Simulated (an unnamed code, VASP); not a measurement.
# How long does PBE0 take for SrAg2B2?

The system is a crystal of composition SrAg2B2. A run at the PBE0 level (5 atoms, 3×3×3 k mesh) finished in 11 min in VASP, with 1 MPI rank on an Intel Xeon.

Starting cell: 5 atoms, space group I4/mmm, edges of 4.105, 4.105 and 5.705 Å, angles of 68.9°, 68.9° and 90°, 16.55 Å³ per atom. Relaxation of cell and atoms, run with the unnamed code. Settings: plane waves to 500 eV with PAW; a 5×5×5 k mesh; no spin polarisation; r²SCAN. Result: relaxed volume 16.17 Å³/atom, no gap.

Another cell: 5 atoms, space group I4/mmm, edges of 4.117, 4.117 and 5.803 Å, angles of 69.2°, 69.2° and 90°, 17.02 Å³ per atom. Single point with forces, stress and fields on a grid, run with VASP 6.6.1. Settings: plane waves to 420 eV with PAW (Ag, B, Sr_sv); a 3×3×3 k mesh; no spin polarisation. PBE0 took 11 min with 1 MPI rank on an Intel Xeon. Result: no gap, pressure −5.3 GPa, largest force 1.032 eV/Å.

The forces show that the atoms are well away from equilibrium. The time of PBE0 includes a first step with PBE, which took 11 s.

Each step of the PBE0 run was launched with `mpirun -np 1 vasp_std > vasp.out`.

Each time is the wall time of a single run on a host shared with other jobs, which makes it rough. The 3×3×3 mesh is coarse, and a denser one would cost more. The results hold for the settings shown, and need not be converged.
